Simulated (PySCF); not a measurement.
# Timings for C8H9F3: mPW1PW91 and PBE0

C8H9F3 (SMILES FC(F)=C(F)C12CCC(C1)C2) has 20 atoms, and is taken here as neutral and with spin multiplicity 1. An NMR calculation at the PBE0/pcSseg-1 level (232 basis functions) needed 67 s in PySCF, on 2 threads of an Intel Xeon Platinum 8259CL (Cascade Lake). Every run below took under five minutes.

Neighbour distances: C–F 1.31 to 1.34 Å, C–C 1.33 to 1.55 Å, C–H 1.10 Å. NMR calculations, computed with PySCF 2.14.0 (with in-house routines). Settings: density fitting. Hardware for each run: 2 threads of an Intel Xeon Platinum 8259CL (Cascade Lake).

| Method | Basis | Mean C shielding (ppm) | Mean H shielding (ppm) | HOMO–LUMO gap (eV) | Wall time | Notes |
| --- | --- | --- | --- | --- | --- | --- |
| PBE0 | pcSseg-1 (232 functions) | 118.1 | 29.61 | 7.56 | 67 s | also field gradients |
| mPW1PW91 | pcSseg-2 (522 functions) | 115.1 | 29.60 | 7.49 | 3.3 min |  |

No ratio is drawn from the two times, since the runs differ in settings.

Times are wall-clock times, each measured once on a host shared with other jobs, which makes it rough. The results hold for the settings shown, and need not be converged.
